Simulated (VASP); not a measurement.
# SnSO4: results and run times by method

The system is a periodic cell of composition SnSO4. A run at the r²SCAN level (24 atoms, 3×4×3 k mesh) took 20 min in VASP, with 1 MPI rank on an Intel Xeon 6975P-C (Granite Rapids).

Cell: 24 atoms, space group Pnma, edges of 8.876, 5.358 and 7.178 Å, angles of 90°, 14.22 Å³ per atom. Single points with forces, stress and field gradients, computed with VASP 6.6.1. Settings: plane waves to 520 eV with PAW (O, S, Sn_d); a 3×4×3 k mesh; no spin polarisation.

| Method | Gap (eV) | Pressure (GPa) | Largest force (eV/Å) | Wall time | Hardware |
| --- | --- | --- | --- | --- | --- |
| PBE | 4.24 | 5.2 | 0.713 | 11 min | 1 MPI rank, Intel Xeon Platinum 8375C (Ice Lake) |
| r²SCAN | 4.65 | 0.2 | 0.031 | 20 min | 1 MPI rank, Intel Xeon 6975P-C (Granite Rapids) |

No ratio is drawn from the two times, since the runs differ in hardware and settings. The gap is 0.41 eV wider with r²SCAN than with PBE. The time of r²SCAN includes a first step with PBE, which took 5.0 min.

Each step of the r²SCAN run was launched with `mpirun -np 1 vasp_std > vasp.out`.

Times are wall-clock times, each measured once on a shared host, where other jobs can slow it. Gaps are read on the k mesh, which can miss the band edges. Results belong to these settings; their convergence is not shown here.
